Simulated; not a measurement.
# C3H6FI: results and run times by method

C3H6FI (SMILES CC(C)(F)I) has 11 atoms, and is taken here as neutral and with spin multiplicity 3, which need not be its ground state. A run at the PBE0/def2-SVPD level (166 basis functions) took 29 s, on 2 threads of an Arm Neoverse V1. Every run below took under a minute.

Neighbour distances: C–I 2.22 Å, C–F 1.36 Å, C–C 1.51 Å, C–H 1.10 Å. Single point, computed with an electronic-structure code. Settings: def2-SVPD (166 functions); unrestricted; core potential. PBE0 took 29 s on 2 threads of an Arm Neoverse V1. Result: energy −514.95312 hartree.

Another geometry was used too. Neighbour distances: C–I 2.21 Å, C–F 1.37 Å, C–C 1.51 Å, C–H 1.09 Å. Single point, run with an electronic-structure code. Settings: def2-SVP (112 functions); unrestricted; no search from other starts; core potential. r²SCAN-D4 took 19 s on 2 threads of an Arm Neoverse V1. Result: energy −515.15564 hartree.

The PBE0/def2-SVPD run was launched with `dft run input.yaml --threads 2 --pin off --max-ram 4350MiB --events-out events.jsonl --progress --plain --runs-dir runs`.

Each time is the wall time of a single run on a host shared with other jobs, which makes it rough. The times of the program are those of a development build of December 2026. Unless noted, its times include a search for a lower state from other starts. The results hold for the settings shown, and need not be converged.
